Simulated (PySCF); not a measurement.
What BP86 and TPSSh cost for C3H3CeO2

C3H3CeO2 has 9 atoms, and is taken here with a charge of +3 and with spin multiplicity 1. A run at the TPSSh level (115 basis functions) finished in 11 s in PySCF, on 2 threads of an Arm Neoverse V1, building on an earlier run. Every run below took under a minute.

Neighbour distances include: Ce–O 2.01 Å, Ce–C 3.16 Å, C–O 1.34 Å, C–C 1.39 Å. Single points with forces, run with PySCF 2.14.0. Settings: Ce lcecp-2-SVP with ECP46, O def2-SVP, C def2-SVP, H def2-SVP (115 functions); density fitting; started from an earlier run. Hardware for each run: 2 threads of an Arm Neoverse V1.

Method  Energy (hartree)  HOMO–LUMO gap (eV)  Wall time
BP86    −303.74050        1.97                9.4 s
TPSSh   −303.68485        2.70                11 s

No ratio is drawn from the two times, because of a start from an earlier run.

The TPSSh run was launched with:
    OMP_NUM_THREADS=2 python run.py

Times are wall-clock times, each measured once on a shared host, where other jobs can slow it. Results belong to these settings; their convergence is not shown here.
